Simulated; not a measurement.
# C4H9BOS: results and run times by method

C4H9BOS (SMILES [BH2-]1[SH+]C12CCOC2) has 16 atoms, and is taken here as neutral and with spin multiplicity 1. A run at the CCSD(T)/def2-SVP level (147 basis functions) took 86 s, on 2 threads of an Intel Xeon at 2.5 GHz (Skylake/Cascade Lake).

Neighbour distances include: C–S 1.92 Å, B–S 2.08 Å, C–O 1.42 to 1.43 Å, C–C 1.51 to 1.53 Å. Single points, run with an electronic-structure code. Each one ran with 2 threads of an Intel Xeon at 2.5 GHz (Skylake/Cascade Lake).

| Method | Basis | Energy (hartree) | Correlation energy (hartree) | Wall time | Notes |
| --- | --- | --- | --- | --- | --- |
| MP2 | def2-TZVPP (354 functions) | −655.06056 | −1.20185 | 41 s | 11 frozen orbitals |
| CCSD(T) | def2-SVP (147 functions) | −654.50395 | −1.06978 | 86 s | 11 frozen orbitals |

No ratio is drawn from the two times, since the runs differ in settings.

Another geometry was used too. Neighbour distances include: C–S 1.88 Å, B–S 2.00 Å, C–O 1.41 to 1.42 Å, C–C 1.51 to 1.54 Å. Single point, run with an electronic-structure code. Settings: def2-SVP (147 functions); no search from other starts. r²SCAN-D4 took 5.7 s on 2 threads of an Intel Xeon at 2.5 GHz (Skylake/Cascade Lake). Result: energy −655.58448 hartree, HOMO–LUMO gap 5.15 eV.

The CCSD(T)/def2-SVP run was launched with `dft run input.yaml --threads 2 --pin off --max-ram 5220MiB --events-out events.jsonl --progress --plain --runs-dir runs`.

Times are wall-clock times, each measured once on a host shared with other jobs, which makes it rough. The times of the program are those of a development build of December 2026. Unless noted, its times include a search for a lower state from other starts. Results belong to these settings; their convergence is not shown here.
